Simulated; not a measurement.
# The cost of calculations on CH5ClMoN2O

CH5ClMoN2O has 11 atoms, and is taken here as neutral and with spin multiplicity 1. A run at the r²SCAN-D4/def2-SVP level (130 basis functions) finished in 3.6 s, on 2 threads of an Arm Neoverse V2. Every run below took under ten seconds.

Neighbour distances include: Mo–Cl 2.17 Å, Mo–O 1.65 Å, Mo–N 2.73 Å, C–N 1.20 to 1.22 Å. Single points, run with an electronic-structure code. Each one ran with 2 threads of an Arm Neoverse V2.
- r²SCAN-D4 (def2-SVP, 130 functions; no search from other starts; core potential): 3.6 s; energy −753.81289 hartree, HOMO–LUMO gap 3.19 eV
- HF (STO-3G, 61 functions): 0.63 s; energy −4612.09997 hartree

No ratio is drawn from the two times, since the runs differ in settings.

The r²SCAN-D4/def2-SVP run was launched with `dft run input.yaml --threads 2 --pin off --max-ram 6090MiB --events-out events.jsonl --progress --plain --runs-dir runs`.

Each time is the wall time of a single run on a host shared with other jobs, which makes it rough. The program was a development build of December 2026, and later builds may differ in speed. Unless noted, its times include a search for a lower state from other starts. The results hold for the settings shown, and need not be converged.
